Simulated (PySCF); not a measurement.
# C6H12O2: results and run times by method

C6H12O2 (SMILES CCCC(C)C(=O)O) has 20 atoms, and is taken here as neutral and with spin multiplicity 1. An NMR calculation at the PBE0/pcSseg-1 level (196 basis functions) needed 56 s in PySCF, on 1 thread of an Intel Xeon Platinum 8259CL (Cascade Lake). Every run below took under five minutes.

Neighbour distances: C–O 1.20 to 1.34 Å, C–C 1.51 to 1.53 Å, O–H 0.97 Å, C–H 1.09 Å. NMR calculations with field gradients, run with PySCF 2.14.0 (with in-house routines). Settings: density fitting. Each run used 1 thread of an Intel Xeon Platinum 8259CL (Cascade Lake).
- revPBE (6-311G**, 216 functions): 82 s; mean C shielding 131.9 ppm, mean H shielding 30.38 ppm, HOMO–LUMO gap 5.54 eV
- PBE0 (pcSseg-1, 196 functions; also fields on a grid): 56 s; mean C shielding 131.5 ppm, mean H shielding 29.97 ppm, HOMO–LUMO gap 8.33 eV

No cost ratio is given, since the runs differ in settings.

Each time is the wall time of a single run on a shared host, where other jobs can slow it. The results hold for the settings shown, and need not be converged.
